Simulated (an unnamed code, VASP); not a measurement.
# The cost of calculations on Ti5N5

The system is a slab of composition Ti5N5. A relaxation of the atoms at the r²SCAN level (10 atoms, 14×10×1 k mesh) took 3.2 min in the unnamed code, on 4 threads of an Intel Xeon Platinum 8488C (Sapphire Rapids).

Starting cell: 10 atoms, edges of 2.993, 4.233 and 19.987 Å, angles of 90°. Relaxation of the atoms, run with the unnamed code. Further output: fields on a grid. Settings: plane waves to 500 eV with PAW (an earlier set); a 14×10×1 k mesh; no spin polarisation. r²SCAN took 3.2 min on 4 threads of an Intel Xeon Platinum 8488C (Sapphire Rapids). Result: no gap.

Another structure of this composition, at the start: 10 atoms, edges of 2.998, 2.998 and 22.480 Å, angles of 90°. Relaxation of the atoms, computed with VASP 6.6.1. Settings: plane waves to 520 eV with PAW (N, Ti_sv); a 14×14×1 k mesh; no spin polarisation; PBE. Result: no gap.

The r²SCAN run was launched with `dft run input.yaml --threads 4 --pin off --max-ram 10240MiB --backend cpu --events-out ev --progress --plain --runs-dir out`.

Times are wall-clock times, each measured once on a host shared with other jobs, which makes it rough. The unnamed code was a development build of December 2026, and later builds may differ in speed. The results hold for the settings shown, and need not be converged.
